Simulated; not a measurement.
# The cost of calculations on C5H8BFSi

C5H8BFSi (SMILES C=C(C)C#CB[SiH2]F) has 16 atoms, and is taken here as neutral and with spin multiplicity 3, which need not be its ground state. A run at the PBE0/def2-SVPD level (231 basis functions) needed 35 s, on 4 threads of an Arm Neoverse V1.

Neighbour distances include: Si–F 1.64 Å, B–Si 2.01 Å, C–C 1.23 to 1.51 Å, B–C 1.49 Å. Single point, run with an electronic-structure code. Settings: def2-SVPD (231 functions); unrestricted. PBE0 took 35 s on 4 threads of an Arm Neoverse V1. Result: energy −608.59715 hartree.

Another geometry was used too. Neighbour distances include: Si–F 1.63 Å, B–Si 1.96 Å, C–C 1.22 to 1.50 Å, B–C 1.48 Å. Single point, run with an electronic-structure code. Settings: def2-SVP (156 functions); unrestricted; no search from other starts. r²SCAN-D4 took 5.7 s on 4 threads of an Arm Neoverse V1. Result: energy −608.87097 hartree.

The PBE0/def2-SVPD run was launched with `dft run input.yaml --threads 4 --pin off --max-ram 7830MiB --events-out events.jsonl --progress --plain --runs-dir runs`.

Each time is the wall time of a single run on a host shared with other jobs, which makes it rough. The times of the program are those of a development build of December 2026. Unless noted, its times include a search for a lower state from other starts. Results belong to these settings; their convergence is not shown here.
